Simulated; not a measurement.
The cost of calculations on CH5Sn2

CH5Sn2 (SMILES [SnH][CH2][SnH2+]) has 8 atoms, and is taken here with a charge of +1 and with spin multiplicity 1. A run at the r²SCAN-D4/def2-SVP level (91 basis functions) finished in 0.87 s, on 2 threads of an Intel Xeon 6975P-C (Granite Rapids).

Neighbour distances: Sn–C 2.16 to 2.43 Å, Sn–H 1.75 to 1.83 Å, C–H 1.11 Å. Single points, computed with an electronic-structure code. Hardware for each run: 2 threads of an Intel Xeon 6975P-C (Granite Rapids).

Method     Basis                    Energy (hartree)  HOMO–LUMO gap (eV)  Wall time  Notes
r²SCAN-D4  def2-SVP (91 functions)  −469.46645        2.08                0.87 s     no search from other starts; core potential
HF         STO-3G (64 functions)    −11966.67005      –                   0.54 s

No cost ratio is given, since the runs differ in settings.

The r²SCAN-D4/def2-SVP run was launched with:
    dft run input.yaml --threads 2 --pin off --max-ram 4350MiB --events-out events.jsonl --progress --plain --runs-dir runs

Times are wall-clock times, each measured once on a shared host, where other jobs can slow it. The program was a development build of December 2026, and later builds may differ in speed. Unless noted, its times include a search for a lower state from other starts. Results belong to these settings; their convergence is not shown here.
